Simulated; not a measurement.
# CHBBr at 6 levels of theory: results, times and hardware

CHBBr has 4 atoms, and is taken here as neutral and with spin multiplicity 2. A run at the CCSD(T)/def2-TZVPP level (124 basis functions) finished in 40 s, on 2 threads of an Arm Neoverse V2. Every run below took under a minute.

Neighbour distances: C–Br 2.13 Å, B–Br 2.07 Å, B–C 1.37 Å, C–H 1.07 Å. Single points, computed with an electronic-structure code. Settings: def2-TZVPP (124 functions); unrestricted. Each one ran with 2 threads of an Arm Neoverse V2.
- PBE-D4: 2.7 s; energy −2637.10003 hartree
- r²SCAN-D4: 5.0 s; energy −2637.52094 hartree
- B3LYP-D4: 2.9 s; energy −2637.60830 hartree
- PBE0-D4: 2.7 s; energy −2637.19274 hartree
- ωB97M-V: 9.5 s; energy −2637.39765 hartree
- CCSD(T) (11 frozen orbitals): 40 s; energy −2635.96306 hartree, correlation energy −0.54232 hartree

No ratio to PBE-D4 is drawn for the higher levels, because of different settings or searches for a lower state.

The CCSD(T) run was launched with `dft run in.yaml --threads 2 --pin off --events-out ev --progress --plain --max-ram 4352MiB`.

Times are wall-clock times, each measured once on a shared host, where other jobs can slow it. The times of the program are those of a development build of December 2026. Unless noted, its times include a search for a lower state from other starts. The results hold for the settings shown, and need not be converged.
